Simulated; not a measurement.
# The cost of calculations on VSiAs

The system is a crystal of composition VSiAs. A relaxation of cell and atoms at the r²SCAN level (6 atoms, 10×10×6 k mesh) finished in 4.7 min, on 1 thread of an Arm Neoverse V1. Every run below took under five minutes.

Starting cell: 6 atoms, space group P4/nmm, edges of 3.401, 3.401 and 7.647 Å, angles of 90°, 14.74 Å³ per atom. Relaxation of cell and atoms, computed with an electronic-structure code. Settings: plane waves to 500 eV with PAW; a 10×10×6 k mesh; no spin polarisation. r²SCAN took 4.7 min on 1 thread of an Arm Neoverse V1. Result: relaxed volume 14.24 Å³/atom, no gap.

Starting cell: 6 atoms, space group P4/nmm, edges of 3.410, 3.410 and 7.724 Å, angles of 90°, 14.97 Å³ per atom. Relaxation of cell and atoms, run with an electronic-structure code. Settings: plane waves to 420 eV with PAW; a 6×6×4 k mesh; no spin polarisation. PBEsol took 36 s on 1 thread of an Arm Neoverse V1. Result: relaxed volume 13.99 Å³/atom, no gap.

The r²SCAN run was launched with `dft run input.yaml --threads 1 --pin off --max-ram 2560MiB --backend cpu --events-out ev --progress --plain --runs-dir out`.

Each time is the wall time of a single run on a host shared with other jobs, which makes it rough. The times of the program are those of a development build of December 2026. The results hold for the settings shown, and need not be converged.
